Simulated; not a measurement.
# How long does HSE06 take for MgZn46O48?

The system is a supercell of composition MgZn46O48 with a charge of −1 per cell. A run at the HSE06 level (95 atoms, 1×1×1 shifted k mesh) finished in 3.6 min, on one NVIDIA H100 GPU and 4 threads of an AMD EPYC 7R13 (Zen 3). Every run below took under five minutes.

Cell: 95 atoms, edges of 9.690, 11.189 and 10.429 Å, angles of 90°, 11.90 Å³ per atom. Single point with forces, populations and analysis of states, computed with an electronic-structure code. Settings: plane waves to 420 eV with PAW; a 1×1×1 shifted k mesh; spin-polarised; symmetry off. HSE06 took 3.6 min on one NVIDIA H100 GPU and 4 threads of an AMD EPYC 7R13 (Zen 3). Result: gap 0.42 eV, largest force 0.547 eV/Å, net moment 1.00 μB.

At one k point in this cell, the results of HSE06 may be off. The forces show that the atoms are well away from equilibrium.

Starting cell: 95 atoms, edges of 9.690, 11.189 and 10.429 Å, angles of 90°, 11.90 Å³ per atom. Its atoms' positions may differ from those above. Relaxation of the atoms, computed with an electronic-structure code. Further output: populations. Settings: plane waves to 420 eV with PAW; a 1×1×1 shifted k mesh; spin-polarised; symmetry off. PBEsol took 35 s on one NVIDIA H100 GPU and 4 threads of an AMD EPYC 7R13 (Zen 3). Result: gap 0.07 eV, net moment 1.00 μB.

The HSE06 run was launched with `dft run in.yaml --threads 4 --pin off --max-ram 61750MiB --runs-dir r --events-out ev --progress --plain --backend cuda --devices 0, --max-vram 37GiB`.

Each time is the wall time of a single run on a host shared with other jobs, which makes it rough. Other jobs may have used the GPU too. The times of the program are those of a development build of December 2026. With spin, its times can include a search for a lower state. Gaps lie between the cell's highest filled and lowest empty level on the k mesh. The results hold for the settings shown, and need not be converged.
